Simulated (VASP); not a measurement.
# The cost of calculations on Ta16PtN14

The system is a supercell of composition Ta16PtN14. A run at the r²SCAN level (31 atoms, 3×3×3 k mesh) took 72 min in VASP, with 1 MPI rank on an Intel Xeon.

Cell: 31 atoms, edges of 7.648 Å, angles of 109.5°, 11.11 Å³ per atom. Single points with forces, stress and fields on a grid, run with VASP 6.6.1. Settings: a 3×3×3 k mesh; no spin polarisation.
- PBE (plane waves to 520 eV with PAW (N, Pt, Ta_pv)): 35 min with 1 MPI rank on an AMD EPYC (Zen 5); no gap, pressure 17.1 GPa, largest force 0.043 eV/Å
- PBEsol (plane waves to 520 eV with PAW (N, Pt, Ta_pv)): 32 min with 1 MPI rank on an AMD EPYC (Zen 5); no gap, pressure 7.5 GPa, largest force 0.124 eV/Å
- r²SCAN (plane waves to 580 eV with PAW (N, Pt, Ta_pv)): 72 min with 1 MPI rank on an Intel Xeon; no gap, pressure 13.5 GPa, largest force 0.501 eV/Å

No ratio to PBE is drawn for r²SCAN, since the runs differ in hardware and settings. The time of r²SCAN includes a first step with PBE, which took 33 min.

Each step of the r²SCAN run was launched with `mpirun -np 1 vasp_std > vasp.out`.

Each time is the wall time of a single run on a host shared with other jobs, which makes it rough. The results hold for the settings shown, and need not be converged.
